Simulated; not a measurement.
# CaCeN2 at 3 levels of theory: results, times and hardware

The system is a crystal of composition CaCeN2. A run at the PBE0 level (4 atoms, 4×4×4 k mesh) finished in 18 s, on 4 threads of an Arm Neoverse V1. Every run below took under five minutes.

Cell: 4 atoms, space group P4/mmm, edges of 3.587, 3.587 and 4.785 Å, angles of 90°, 15.40 Å³ per atom. Single points with forces and stress, computed with an electronic-structure code. Settings: plane waves to 420 eV with PAW; no spin polarisation.

| Method | k mesh | Gap (eV) | Pressure (GPa) | Wall time | Hardware | Notes |
| --- | --- | --- | --- | --- | --- | --- |
| PBE | 12×12×8 | 0.34 | 1.3 | 65 s | 1 thread, Arm Neoverse V1 | also analysis of states |
| PBE0 | 4×4×4 | 1.76 | −3.3 | 18 s | 4 threads, Arm Neoverse V1 | also DOS and populations |
| dielectric-dependent PBE hybrid | 4×4×4 | 0.83 | −0.3 | 55 s | 4 threads, Arm Neoverse V1 | also DOS, populations and fields on a grid |

No ratio to PBE is drawn for PBE0 or dielectric-dependent PBE hybrid, since the runs differ in hardware and settings.

The PBE0 run was launched with `dft run input.yaml --threads 4 --pin off --max-ram 6144MiB --backend cpu --events-out ev --progress --plain --runs-dir out`.

Each time is the wall time of a single run on a host shared with other jobs, which makes it rough. The program was a development build of December 2026, and later builds may differ in speed. Gaps are read on the k mesh, which can miss the band edges. Results belong to these settings; their convergence is not shown here.
